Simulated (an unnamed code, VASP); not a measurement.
# What r²SCAN cost for Si7

The system is a slab of composition Si7. A run at the r²SCAN level (7 atoms, 13×13×1 k mesh) took 36 s in the unnamed code, on 3 threads of an Arm Neoverse N1.

Cell: 7 atoms, edges of 2.638, 2.638 and 28.922 Å, angles of 90°, 90° and 109.5°. Single point with forces and stress, computed with the unnamed code. Settings: plane waves to 500 eV with PAW; a 13×13×1 k mesh; no spin polarisation. r²SCAN took 36 s on 3 threads of an Arm Neoverse N1. Result: no gap.

Another structure of this composition: 7 atoms, edges of 3.842, 3.842 and 25.791 Å, angles of 90°. Single point with forces, stress and populations, run with VASP 6.6.1. Settings: plane waves to 400 eV with PAW (Si); an 8×8×1 k mesh; spin-polarised; PBEsol-D4. Result: no gap, largest force 0.105 eV/Å.

The r²SCAN run was launched with `dft run input.yaml --threads 3 --pin off --max-ram 8192MiB --backend cpu --events-out ev --progress --plain --runs-dir out`.

Each time is the wall time of a single run on a host shared with other jobs, which makes it rough. The unnamed code was a development build of December 2026, and later builds may differ in speed. The results hold for the settings shown, and need not be converged.
